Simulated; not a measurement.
# The cost of calculations on CH3ClO3

CH3ClO3 (SMILES OC(O)(O)Cl) has 8 atoms, and is taken here as neutral and with spin multiplicity 1. A run at the CCSD(T)/def2-TZVPP level (208 basis functions) finished in 2.6 min, on 2 threads of an Arm Neoverse V1. Every run below took under five minutes.

Neighbour distances: C–Cl 1.90 Å, C–O 1.35 Å, O–H 0.96 Å. Single points, computed with an electronic-structure code. Each one ran with 2 threads of an Arm Neoverse V1.

| Method | Basis | Energy (hartree) | Correlation energy (hartree) | HOMO–LUMO gap (eV) | Dipole (D) | Wall time | Notes |
| --- | --- | --- | --- | --- | --- | --- | --- |
| LDA | def2-TZVPP (208 functions) | −722.49709 | – | 6.11 | – | 1.6 s |  |
| revPBE-D4 | def2-TZVPP (208 functions) | −725.78007 | – | 6.24 | – | 2.5 s |  |
| B97M-V | def2-TZVPP (208 functions) | −725.73895 | – | 7.06 | – | 10 s |  |
| r²SCAN-D4 | def2-TZVPP (208 functions) | −725.77266 | – | 6.85 | 0.27 | 6.0 s | also forces |
| BHLYP-D4 | def2-TZVPP (208 functions) | −725.79467 | – | 11.20 | – | 3.8 s |  |
| HSE06-D4 | def2-TZVPP (208 functions) | −725.48216 | – | 8.03 | – | 3.8 s |  |
| PBE0-D4 | def2-TZVPP (208 functions) | −725.50183 | – | 8.83 | – | 3.7 s |  |
| PBE-QIDH | def2-TZVPP (208 functions) | −725.37622 | – | – | – | 7.0 s | 9 frozen orbitals |
| MP2 | def2-QZVPP (388 functions) | −725.02669 | −1.16092 | – | – | 25 s | 9 frozen orbitals |
| RPA@PBE | def2-TZVPP (208 functions) | −725.42370 | −1.64407 | – | – | 7.0 s | 9 frozen orbitals |
| CCSD(T) | def2-TZVPP (208 functions) | −724.97652 | −1.13540 | – | – | 2.6 min | 9 frozen orbitals |

With matching settings and hardware, PBE-QIDH/def2-TZVPP took about 4.4 times as long as LDA/def2-TZVPP, RPA@PBE/def2-TZVPP about 4.4 times and CCSD(T)/def2-TZVPP about 97 times. No ratio to LDA/def2-TZVPP is drawn for r²SCAN-D4/def2-TZVPP or MP2/def2-QZVPP, since the runs differ in settings.

The CCSD(T)/def2-TZVPP run was launched with `dft run in.yaml --threads 2 --pin off --events-out ev --progress --plain --max-ram 4352MiB`.

Times are wall-clock times, each measured once on a shared host, where other jobs can slow it. The program was a development build of December 2026, and later builds may differ in speed. Unless noted, its times include a search for a lower state from other starts. Results belong to these settings; their convergence is not shown here.
